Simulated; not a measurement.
How long does r²SCAN take for YCo2Si2?

The system is a crystal of composition YCo2Si2. A run at the r²SCAN level (5 atoms, 10×10×10 k mesh) needed 95 s, on 2 threads of an Intel Xeon at 2.5 GHz (Skylake/Cascade Lake). Every run below took under five minutes.

Starting cell: 5 atoms, space group I4/mmm, edges of 5.609 Å, angles of 139.6°, 139.6° and 58.4°, 14.68 Å³ per atom. Relaxation of cell and atoms, run with an electronic-structure code. Settings: plane waves to 420 eV with PAW; a 12×12×12 k mesh; no spin polarisation. PBE took 8.1 s on 8 threads of an Arm Neoverse V2. Result: relaxed volume 14.68 Å³/atom, no gap.

Another cell: 5 atoms, space group I4/mmm, edges of 3.854, 3.854 and 5.568 Å, angles of 110.2°, 110.2° and 90°, 14.42 Å³ per atom. Single point with forces, stress, Bader charges and fields on a grid, computed with an electronic-structure code. Settings: plane waves to 500 eV with PAW; a 10×10×10 k mesh; no spin polarisation. r²SCAN took 95 s on 2 threads of an Intel Xeon at 2.5 GHz (Skylake/Cascade Lake). Result: no gap, pressure 0.1 GPa, largest force 0.006 eV/Å.

The r²SCAN run was launched with:
    dft run input.yaml --threads 2 --pin off --max-ram 4096MiB --backend cpu --events-out ev --progress --plain --runs-dir out

Each time is the wall time of a single run on a shared host, where other jobs can slow it. The times of the program are those of a development build of December 2026. Results belong to these settings; their convergence is not shown here.
